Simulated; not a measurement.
# Timings for PH4: PBE, CCSDT(Q) and more

PH4 has 5 atoms, and is taken here with a charge of −1 and with spin multiplicity 3, which need not be its ground state. A run at the CCSDT(Q)/aug-cc-pVDZ level (63 basis functions) needed 1.8 min, on 1 thread of an Arm Neoverse V1. Every run below took under five minutes.

Neighbour distances: P–H 1.45 to 1.51 Å. Single points, computed with an electronic-structure code. Each run used 1 thread of an Arm Neoverse V1.

| Method | Basis | Energy (hartree) | Correlation energy (hartree) | Wall time | Notes |
| --- | --- | --- | --- | --- | --- |
| BLYP | aug-cc-pVDZ (63 functions) | −343.61889 | – | 7.5 s | unrestricted |
| PBE | aug-cc-pVDZ (63 functions) | −343.46988 | – | 7.5 s | unrestricted |
| r²SCAN | aug-cc-pVDZ (63 functions) | −343.60519 | – | 16 s | unrestricted |
| HF | aug-cc-pVDZ (63 functions) | −342.92956 | – | 1.5 s | unrestricted |
| B3LYP | aug-cc-pVDZ (63 functions) | −343.66081 | – | 7.5 s | unrestricted |
| PBE0 | aug-cc-pVDZ (63 functions) | −343.50108 | – | 7.5 s | unrestricted |
| ωB97M-V | aug-cc-pVDZ (63 functions) | −343.57765 | – | 8.5 s | unrestricted |
| PBE-QIDH | aug-cc-pVDZ (63 functions) | −343.39765 | – | 5.5 s | 5 frozen orbitals; unrestricted |
| RPA@PBE | aug-cc-pVDZ (63 functions) | −343.24736 | −0.33535 | 18 s | 5 frozen orbitals; unrestricted |
| SC-NEVPT2(4,5) | def2-SVP (38 functions) | −342.86920 | – | 2.4 s | restricted open-shell |
| CCSD(T) | aug-cc-pVDZ (63 functions) | −343.13090 | −0.20133 | 21 s | 5 frozen orbitals; unrestricted |
| CCSDT(Q) | aug-cc-pVDZ (63 functions) | −343.13231 | −0.20275 | 1.8 min | 5 frozen orbitals; unrestricted |

No ratio to PBE/aug-cc-pVDZ is drawn for the higher levels, because of different settings or searches for a lower state. The highest filled level lies above zero in at least one run, where the extra charge is then held only by the finite basis. CCSDT(Q)/aug-cc-pVDZ lies 1.41 millihartree below CCSD(T)/aug-cc-pVDZ.

Another geometry was used too. Neighbour distances: P–H 1.43 to 1.52 Å. The geometry need not be a minimum. Single points, run with an electronic-structure code. Each one ran with 1 thread of an Arm Neoverse V1.

| Method | Basis | Energy (hartree) | Correlation energy (hartree) | Wall time | Notes |
| --- | --- | --- | --- | --- | --- |
| PBE | aug-cc-pVDZ (63 functions) | −343.46643 | – | 2.7 s | unrestricted |
| MP2 | def2-SVP (38 functions) | −343.60726 | −0.17147 | 1.1 s | no frozen orbitals; restricted open-shell; scalar-relativistic; also forces |

No cost ratio is given, since the runs differ in settings. The highest filled level lies above zero in at least one run, where the extra charge is then held only by the finite basis.

The CCSDT(Q)/aug-cc-pVDZ run was launched with `dft run in.yaml --threads 1 --pin off --events-out ev --progress --plain --max-ram 2393MiB`.

Times are wall-clock times, each measured once on a shared host, where other jobs can slow it. The program was a development build of December 2026, and later builds may differ in speed. Unless noted, its times include a search for a lower state from other starts. Results belong to these settings; their convergence is not shown here.
